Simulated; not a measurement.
# CH5AlMgSn: results and run times by method

CH5AlMgSn has 9 atoms, and is taken here as neutral and with spin multiplicity 1. A run at the CCSD(T)/def2-SVP level (101 basis functions) took 11 s, on 2 threads of an Arm Neoverse V1. Every run below took under a minute.

Neighbour distances include: Al–Sn 2.94 Å, Mg–Sn 2.88 Å, Mg–Al 2.88 Å, Al–C 1.96 Å. Single points, computed with an electronic-structure code. Settings: core potential. Hardware for each run: 2 threads of an Arm Neoverse V1.

| Method | Basis | Energy (hartree) | Correlation energy (hartree) | HOMO–LUMO gap (eV) | Dipole (D) | Wall time | Notes |
| --- | --- | --- | --- | --- | --- | --- | --- |
| PBE0 | def2-TZVPD (216 functions) | −697.66843 | – | 3.21 | 3.52 | 10 s | also forces |
| MP2 | def2-TZVPP (225 functions) | −696.44227 | −0.79220 | – | – | 7.5 s | 11 frozen orbitals |
| CCSD(T) | def2-SVP (101 functions) | −695.86389 | −0.42328 | – | – | 11 s | 11 frozen orbitals |

No ratio to PBE0/def2-TZVPD is drawn for MP2/def2-TZVPP or CCSD(T)/def2-SVP, since the runs differ in settings.

The CCSD(T)/def2-SVP run was launched with `dft run input.yaml --threads 2 --pin off --max-ram 4350MiB --events-out events.jsonl --progress --plain --runs-dir runs`.

Times are wall-clock times, each measured once on a shared host, where other jobs can slow it. The program was a development build of December 2026, and later builds may differ in speed. Unless noted, its times include a search for a lower state from other starts. The results hold for the settings shown, and need not be converged.
